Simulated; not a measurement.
Na2O at 4 levels of theory: results, times and hardware

Na2O has 3 atoms, and is taken here with a charge of +1 and with spin multiplicity 2. A run at the CCSD(T)/def2-TZVPP level (95 basis functions) finished in 4.3 s, on 4 threads of an Arm Neoverse V2, building on an earlier run.

Neighbour distances: Na–Na 3.88 Å, Na–O 2.00 Å. Single points, computed with an electronic-structure code. Settings: unrestricted. Hardware for each run: 4 threads of an Arm Neoverse V2.

Method     Basis                      Energy (hartree)  Correlation energy (hartree)  Wall time  Notes
PBE-D4     def2-TZVP (95 functions)   −399.32543        –                             1.8 s      no search from other starts; started from an earlier run
r²SCAN-D4  def2-TZVP (95 functions)   −399.54862        –                             4.2 s      no search from other starts; started from an earlier run
PBE0-D4    def2-TZVP (95 functions)   −399.35874        –                             2.5 s
CCSD(T)    def2-TZVPP (95 functions)  −399.01560        −0.55573                      4.3 s      3 frozen orbitals; no search from other starts; started from an earlier run

No ratio to PBE-D4/def2-TZVP is drawn for r²SCAN-D4/def2-TZVP, PBE0-D4/def2-TZVP or CCSD(T)/def2-TZVPP, because of different settings or a start from an earlier run.

The CCSD(T)/def2-TZVPP run was launched with:
    dft run in.yaml --threads 4 --pin off --events-out ev --progress --plain --max-ram 3916MiB

Times are wall-clock times, each measured once on a shared host, where other jobs can slow it. The program was a development build of December 2026, and later builds may differ in speed. Unless noted, its times include a search for a lower state from other starts. Results belong to these settings; their convergence is not shown here.
